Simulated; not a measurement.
# C8H21GeN3: results and run times by method

C8H21GeN3 has 33 atoms, and is taken here as neutral and with spin multiplicity 3, which need not be its ground state. A run at the PBE0-D4/def2-SVP level (291 basis functions) finished in 34 s, on 4 threads of an Arm Neoverse V1. Every run below took under five minutes.

Neighbour distances include: Ge–N 1.85 Å, Ge–C 1.95 Å, C–N 1.44 to 1.45 Å, C–C 1.35 Å. Single points, computed with an electronic-structure code. Settings: def2-SVP (291 functions); unrestricted; no search from other starts. Each one ran with 4 threads of an Arm Neoverse V1.

| Method | Energy (hartree) | Wall time | Notes |
| --- | --- | --- | --- |
| PBE-D4 | −2557.03512 | 19 s | started from an earlier run |
| r²SCAN-D4 | −2557.67622 | 86 s | started from an earlier run |
| PBE0-D4 | −2557.15722 | 34 s |  |

No ratio to PBE-D4 is drawn for r²SCAN-D4 or PBE0-D4, because of different settings or a start from an earlier run.

The PBE0-D4 run was launched with `dft run in.yaml --threads 4 --pin off --events-out ev --progress --plain --max-ram 6963MiB`.

Times are wall-clock times, each measured once on a shared host, where other jobs can slow it. The program was a development build of December 2026, and later builds may differ in speed. Results belong to these settings; their convergence is not shown here.
